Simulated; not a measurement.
CH4NSi at 6 levels of theory: results, times and hardware

CH4NSi has 7 atoms, and is taken here as neutral and with spin multiplicity 2. A run at the CCSD(T)/def2-TZVPP level (160 basis functions) finished in 2.1 min, on 2 threads of an Arm Neoverse N1. Every run below took under five minutes.

Neighbour distances: Si–C 1.87 Å, C–N 1.44 Å, N–H 1.01 Å, C–H 1.10 to 1.14 Å. Single points, run with an electronic-structure code. Settings: def2-TZVPP (160 functions); unrestricted. Each one ran with 2 threads of an Arm Neoverse N1.

Method     Energy (hartree)  Correlation energy (hartree)  Wall time  Notes
PBE-D4     −384.43703        –                             7.0 s
r²SCAN-D4  −384.61542        –                             18 s
B3LYP-D4   −384.73250        –                             8.0 s
PBE0-D4    −384.46997        –                             8.5 s
ωB97M-V    −384.63500        –                             47 s
CCSD(T)    −384.05667        −0.52316                      2.1 min    7 frozen orbitals

No ratio to PBE-D4 is drawn for the higher levels, because of different settings or searches for a lower state.

The CCSD(T) run was launched with:
    dft run in.yaml --threads 2 --pin off --events-out ev --progress --plain --max-ram 4352MiB

Times are wall-clock times, each measured once on a shared host, where other jobs can slow it. The times of the program are those of a development build of December 2026. Unless noted, its times include a search for a lower state from other starts. The results hold for the settings shown, and need not be converged.
